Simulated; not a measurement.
Timings for C2AlO: r²SCAN, MP2 and more

C2AlO (SMILES [C]#C[O][Al]) has 4 atoms, and is taken here as neutral and with spin multiplicity 2. A run at the MP2/def2-TZVPP level (135 basis functions) needed 27 s, on 1 thread of an Arm Neoverse V1. Every run below took under a minute.

Neighbour distances: Al–O 1.80 Å, C–O 1.27 Å, C–C 1.30 Å. Single points, computed with an electronic-structure code. Settings: unrestricted. Each run used 1 thread of an Arm Neoverse V1.

Method   Basis                       Energy (hartree)  Correlation energy (hartree)  Dipole (D)  Wall time  Notes
PBE0     def2-TZVPD (157 functions)  −393.48539        –                             5.94        43 s       also forces
MP2      def2-TZVPP (135 functions)  −392.98731        −0.53314                      –           27 s       8 frozen orbitals
CCSD(T)  def2-SVP (60 functions)     −392.66617        −0.47879                      –           7.5 s      8 frozen orbitals

No ratio to PBE0/def2-TZVPD is drawn for MP2/def2-TZVPP or CCSD(T)/def2-SVP, since the runs differ in settings.

Another geometry was used too. Neighbour distances: Al–O 1.63 Å, C–O 1.32 Å, C–C 1.20 Å. Single point, computed with an electronic-structure code. Settings: def2-SVP (60 functions); unrestricted; no search from other starts. r²SCAN-D4 took 4.2 s on 1 thread of an Arm Neoverse V1. Result: energy −393.38756 hartree.

The MP2/def2-TZVPP run was launched with:
    dft run input.yaml --threads 1 --pin off --max-ram 2610MiB --events-out events.jsonl --progress --plain --runs-dir runs

Times are wall-clock times, each measured once on a host shared with other jobs, which makes it rough. The times of the program are those of a development build of December 2026. Unless noted, its times include a search for a lower state from other starts. The results hold for the settings shown, and need not be converged.
